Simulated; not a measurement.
# What r²SCAN and CCSD(T) cost for C7H6S2

C7H6S2 (SMILES C=C=Cc1cc(S)cs1) has 15 atoms, and is taken here as neutral and with spin multiplicity 1. A run at the CCSD(T)/def2-SVP level (164 basis functions) needed 62 s, on 4 threads of an Arm Neoverse V1.

Neighbour distances: C–S 1.72 to 1.77 Å, C–C 1.31 to 1.45 Å, S–H 1.35 Å, C–H 1.09 to 1.10 Å. Single points, computed with an electronic-structure code. Each one ran with 4 threads of an Arm Neoverse V1.
- MP2 (def2-TZVPP, 385 functions; 17 frozen orbitals): 20 s; energy −1065.11653 hartree, correlation energy −1.44826 hartree
- CCSD(T) (def2-SVP, 164 functions; 17 frozen orbitals): 62 s; energy −1064.38186 hartree, correlation energy −1.28891 hartree

No cost ratio is given, since the runs differ in settings.

Another geometry was used too. Neighbour distances: C–S 1.72 to 1.76 Å, C–C 1.29 to 1.44 Å, S–H 1.33 Å, C–H 1.07 to 1.08 Å. Single point, computed with an electronic-structure code. Settings: def2-SVP (164 functions); no search from other starts. r²SCAN-D4 took 2.8 s on 4 threads of an Arm Neoverse V1. Result: energy −1066.00999 hartree.

The CCSD(T)/def2-SVP run was launched with `dft run input.yaml --threads 4 --pin off --max-ram 7830MiB --events-out events.jsonl --progress --plain --runs-dir runs`.

Times are wall-clock times, each measured once on a shared host, where other jobs can slow it. The program was a development build of December 2026, and later builds may differ in speed. Unless noted, its times include a search for a lower state from other starts. Results belong to these settings; their convergence is not shown here.
